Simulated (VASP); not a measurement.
# The cost of calculations on Ti4Al11

The system is a supercell of composition Ti4Al11. A run at the r²SCAN level (15 atoms, 3×3×2 k mesh) took 8.0 min in VASP, with 1 MPI rank on an Intel Xeon. Every run below took under ten minutes.

Cell: 15 atoms, edges of 5.437, 5.437 and 8.624 Å, angles of 90°, 17.00 Å³ per atom. Single points with forces and stress, run with VASP 6.6.1. Settings: no spin polarisation.

| Method | Basis | k mesh | Gap (eV) | Pressure (GPa) | Largest force (eV/Å) | Wall time | Hardware |
| --- | --- | --- | --- | --- | --- | --- | --- |
| PBE | PAW (Al, Ti_sv), 400 eV | 6×6×4 | none | −1.0 | 0.076 | 7.1 min | 1 MPI rank, Intel Xeon (Emerald Rapids) |
| r²SCAN | PAW (Al, Ti_sv), 440 eV | 3×3×2 | none | −2.7 | 0.061 | 8.0 min | 1 MPI rank, Intel Xeon |

No cost ratio is given, since the runs differ in hardware and settings. The time of r²SCAN includes a first step with PBE, which took 2.5 min.

Each step of the r²SCAN run was launched with `mpirun -np 1 vasp_std > vasp.out`.

Times are wall-clock times, each measured once on a shared host, where other jobs can slow it. Results belong to these settings; their convergence is not shown here.
